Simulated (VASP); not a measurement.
# What PBEsol and r²SCAN cost for Ir

The system is a crystal of composition Ir. A relaxation of cell and atoms at the r²SCAN level (2 atoms, 6×6×6 k mesh) needed 7.5 min in VASP, with 1 MPI rank on an Intel Xeon 6975P-C (Granite Rapids).

Starting cell: 2 atoms, space group R-3m, edges of 3.648 Å, angles of 54.5°, 14.96 Å³ per atom. Relaxations of cell and atoms, run with VASP 6.6.1. Settings: a 6×6×6 k mesh; no spin polarisation.
- PBEsol (plane waves to 500 eV with PAW (Ir)): 2.7 min with 1 MPI rank on an AMD EPYC (Zen 3); relaxed volume 16.49 Å³/atom, no gap
- r²SCAN (plane waves to 600 eV with PAW (Ir)): 7.5 min with 1 MPI rank on an Intel Xeon 6975P-C (Granite Rapids); relaxed volume 16.77 Å³/atom, no gap

No cost ratio is given, since the runs differ in hardware and settings. The time of r²SCAN includes a first step with PBE, which took 7.9 s. A busy host probably lengthened the run of r²SCAN.

Each step of the r²SCAN run was launched with `mpirun -np 1 vasp_std > vasp.out`.

Each time is the wall time of a single run on a shared host, where other jobs can slow it. The results hold for the settings shown, and need not be converged.
